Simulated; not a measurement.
What PBE and HSE06 cost for La5YO9

The system is a crystal of composition La5YO9. A run at the HSE06 level (15 atoms, 4×4×2 k mesh) took 2.7 min, on one NVIDIA H100 GPU and 2 threads of an AMD EPYC 7R13 (Zen 3). Every run below took under five minutes.

Cell: 15 atoms, space group Cm, edges of 7.198, 7.198 and 9.087 Å, angles of 102.8°, 102.8° and 31.5°, 15.97 Å³ per atom. Single points with forces, stress and bands on a path, computed with an electronic-structure code. Settings: no spin polarisation. Each one ran with one NVIDIA H100 GPU and 2 threads of an AMD EPYC 7R13 (Zen 3).

Method  Basis        k mesh  Gap (eV)  Pressure (GPa)  Largest force (eV/Å)  Wall time
PBE     PAW, 420 eV  8×8×4   3.90      1.4             0.045                 28 s
r²SCAN  PAW, 500 eV  8×8×4   4.28      0.0             0.004                 17 s
HSE06   PAW, 420 eV  4×4×2   5.46      −1.2            0.208                 2.7 min
PBE0    PAW, 420 eV  4×4×2   6.20      −1.1            0.192                 2.6 min

No ratio to PBE is drawn for r²SCAN, HSE06 or PBE0, since the runs differ in settings.

Starting cell: 15 atoms, space group Cm, edges of 7.247, 7.247 and 9.145 Å, angles of 103.4°, 103.4° and 31.4°, 16.20 Å³ per atom. Relaxation of cell and atoms, computed with an electronic-structure code. Settings: plane waves to 500 eV with PAW; a 6×6×4 k mesh; no spin polarisation. r²SCAN took 63 s on one NVIDIA H100 GPU and 2 threads of an AMD EPYC 7R13 (Zen 3). Result: relaxed volume 15.97 Å³/atom, gap 4.28 eV.

Each time is the wall time of a single run on a shared host, where other jobs can slow it. Other jobs may have used the GPU too. The times of the program are those of a development build of December 2026. Gaps are read on the k mesh, which can miss the band edges. The results hold for the settings shown, and need not be converged.
